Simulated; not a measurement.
# C2H8O2Si3 at 4 levels of theory: results, times and hardware

C2H8O2Si3 (SMILES O=C[SiH2][SiH2][SiH2]C=O) has 15 atoms, and is taken here as neutral and with spin multiplicity 1. A run at the CCSD(T)/def2-SVP level (150 basis functions) needed 48 s, on 2 threads of an Arm Neoverse V2.

Neighbour distances include: Si–Si 2.35 Å, Si–C 1.94 Å, C–O 1.21 Å, Si–H 1.49 to 1.50 Å. Single points, run with an electronic-structure code. Each run used 2 threads of an Arm Neoverse V2.
- PBE0 (def2-SVPD, 222 functions; also forces): 13 s; energy −1098.85235 hartree, HOMO–LUMO gap 5.13 eV, dipole 0.49 D
- MP2 (def2-TZVPP, 362 functions; 19 frozen orbitals): 23 s; energy −1098.13110 hartree, correlation energy −1.13748 hartree
- CCSD(T) (def2-SVP, 150 functions; 19 frozen orbitals): 48 s; energy −1097.43902 hartree, correlation energy −1.02331 hartree

No ratio to PBE0/def2-SVPD is drawn for MP2/def2-TZVPP or CCSD(T)/def2-SVP, since the runs differ in settings.

Another geometry was used too. Neighbour distances include: Si–Si 2.32 to 2.33 Å, Si–C 1.92 Å, C–O 1.21 Å, Si–H 1.46 to 1.48 Å. Single point, run with an electronic-structure code. Settings: def2-SVP (150 functions); no search from other starts. r²SCAN-D4 took 3.9 s on 2 threads of an Arm Neoverse V2. Result: energy −1099.24089 hartree, HOMO–LUMO gap 2.43 eV.

The CCSD(T)/def2-SVP run was launched with `dft run input.yaml --threads 2 --pin off --max-ram 5220MiB --events-out events.jsonl --progress --plain --runs-dir runs`.

Each time is the wall time of a single run on a shared host, where other jobs can slow it. The program was a development build of December 2026, and later builds may differ in speed. Unless noted, its times include a search for a lower state from other starts. Results belong to these settings; their convergence is not shown here.
